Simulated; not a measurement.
# How long does CCSD(T) take for CH7ClSi3?

CH7ClSi3 (SMILES [SiH2]=C([SiH3])[SiH2]Cl) has 12 atoms, and is taken here as neutral and with spin multiplicity 1. A run at the CCSD(T)/def2-SVP level (121 basis functions) took 20 s, on 2 threads of an Intel Xeon at 2.5 GHz (Skylake/Cascade Lake). Every run below took under a minute.

Neighbour distances: Si–Cl 2.09 Å, Si–C 1.72 to 1.87 Å, Si–H 1.48 to 1.49 Å. Single points, run with an electronic-structure code. Each run used 2 threads of an Intel Xeon at 2.5 GHz (Skylake/Cascade Lake).

| Method | Basis | Energy (hartree) | Correlation energy (hartree) | Wall time | Notes |
| --- | --- | --- | --- | --- | --- |
| MP2 | def2-TZVPP (297 functions) | −1369.03900 | −0.72321 | 25 s | 21 frozen orbitals |
| CCSD(T) | def2-SVP (121 functions) | −1368.45764 | −0.65304 | 20 s | 21 frozen orbitals |

No ratio is drawn from the two times, since the runs differ in settings.

Another geometry was used too. Neighbour distances: Si–Cl 2.04 Å, Si–C 1.78 to 1.89 Å, Si–H 1.46 to 1.47 Å. Single point, run with an electronic-structure code. Settings: def2-SVP (121 functions); no search from other starts. r²SCAN-D4 took 4.2 s on 2 threads of an Intel Xeon at 2.5 GHz (Skylake/Cascade Lake). Result: energy −1370.41662 hartree.

The CCSD(T)/def2-SVP run was launched with `dft run input.yaml --threads 2 --pin off --max-ram 4350MiB --events-out events.jsonl --progress --plain --runs-dir runs`.

Each time is the wall time of a single run on a shared host, where other jobs can slow it. The program was a development build of December 2026, and later builds may differ in speed. Unless noted, its times include a search for a lower state from other starts. The results hold for the settings shown, and need not be converged.
